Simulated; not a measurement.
# C4H5BrOSi: results and run times by method

C4H5BrOSi (SMILES OC1=C[SiH](Br)C=C1) has 12 atoms, and is taken here as neutral and with spin multiplicity 1. A run at the CCSD(T)/def2-SVP level (145 basis functions) finished in 53 s, on 2 threads of an Arm Neoverse V2.

Neighbour distances include: Si–Br 2.24 Å, Si–C 1.85 to 1.88 Å, C–O 1.34 Å, C–C 1.34 to 1.49 Å. Single points, computed with an electronic-structure code. Hardware for each run: 2 threads of an Arm Neoverse V2.

| Method | Basis | Energy (hartree) | Correlation energy (hartree) | Wall time | Notes |
| --- | --- | --- | --- | --- | --- |
| MP2 | def2-TZVPP (315 functions) | −3091.97175 | −1.24923 | 15 s | 19 frozen orbitals |
| CCSD(T) | def2-SVP (145 functions) | −3091.13702 | −1.09893 | 53 s | 19 frozen orbitals |

No ratio is drawn from the two times, since the runs differ in settings.

Another geometry was used too. Neighbour distances include: Si–Br 2.23 Å, Si–C 1.86 to 1.88 Å, C–O 1.35 Å, C–C 1.33 to 1.47 Å. Single point, run with an electronic-structure code. Settings: def2-SVP (145 functions); no search from other starts. r²SCAN-D4 took 3.6 s on 2 threads of an Arm Neoverse V2. Result: energy −3093.59147 hartree, HOMO–LUMO gap 3.21 eV.

The CCSD(T)/def2-SVP run was launched with `dft run input.yaml --threads 2 --pin off --max-ram 5220MiB --events-out events.jsonl --progress --plain --runs-dir runs`.

Each time is the wall time of a single run on a host shared with other jobs, which makes it rough. The program was a development build of December 2026, and later builds may differ in speed. Unless noted, its times include a search for a lower state from other starts. Results belong to these settings; their convergence is not shown here.
